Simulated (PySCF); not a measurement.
# How long does PBE0 take for C5H8Br?

C5H8Br has 14 atoms, and is taken here with a charge of +1 and with spin multiplicity 1. A run at the PBE0/def2-SVP level (142 basis functions) needed 5.9 s in PySCF, on 1 thread of an Arm Neoverse V2. Every run below took under five minutes.

Neighbour distances: C–Br 2.07 to 2.36 Å, C–C 1.34 to 1.53 Å, C–H 1.02 to 1.19 Å. TDDFT calculation with polarisability, computed with PySCF 2.14.0 (with in-house routines). Settings: def2-SVPD (205 functions); density fitting. CAM-B3LYP (5 singlets and 2 triplets) took 61 s on 1 thread of an Arm Neoverse N1. Result: lowest singlet excitation 3.99 eV, HOMO–LUMO gap 6.60 eV.

Another geometry was used too. Neighbour distances: C–Br 1.97 to 2.08 Å, C–C 1.32 to 1.51 Å, C–H 1.08 to 1.09 Å. The geometry need not be a minimum. Single point, run with PySCF 2.14.0 (with in-house routines). Settings: def2-SVP (142 functions); density fitting. PBE0 took 5.9 s on 1 thread of an Arm Neoverse V2. Result: energy −2768.16332 hartree, HOMO–LUMO gap 4.94 eV.

Times are wall-clock times, each measured once on a host shared with other jobs, which makes it rough. The results hold for the settings shown, and need not be converged.
